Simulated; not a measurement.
# The cost of calculations on RuIn31O48

The system is a supercell of composition RuIn31O48. A run at the HSE06 level (80 atoms, 1×1×1 k mesh) finished in 2.3 min, on one NVIDIA H100 GPU and 4 threads of an AMD EPYC 7R13 (Zen 3), building on an earlier run.

Cell: 80 atoms, edges of 10.289 Å, angles of 90°, 13.61 Å³ per atom. Single points with forces, run with an electronic-structure code. Settings: a 1×1×1 k mesh; spin-polarised; total moment held. Each run used one NVIDIA H100 GPU and 4 threads of an AMD EPYC 7R13 (Zen 3).

| Method | Basis | Gap (eV) | Largest force (eV/Å) | Net moment (μB) | Wall time | Notes |
| --- | --- | --- | --- | --- | --- | --- |
| PBE | PAW (an earlier set), 420 eV | 0.42 | 0.022 | 1.00 | 6.8 s | started from an earlier run |
| r²SCAN | PAW (an earlier set), 500 eV | 0.22 | 0.092 | 1.00 | 19 s |  |
| HSE06 | PAW (an earlier set), 420 eV | 0.43 | 0.576 | 1.00 | 2.3 min | started from an earlier run; also populations, field gradients and analysis of states |

No ratio to PBE is drawn for r²SCAN or HSE06, since the runs differ in settings. At one k point in this cell, the results of HSE06 may be off.

Each time is the wall time of a single run on a host shared with other jobs, which makes it rough. Other jobs may have used the GPU too. The times of the program are those of a development build of December 2026. With spin, its times can include a search for a lower state. Gaps lie between the cell's highest filled and lowest empty level on the k mesh. The results hold for the settings shown, and need not be converged.
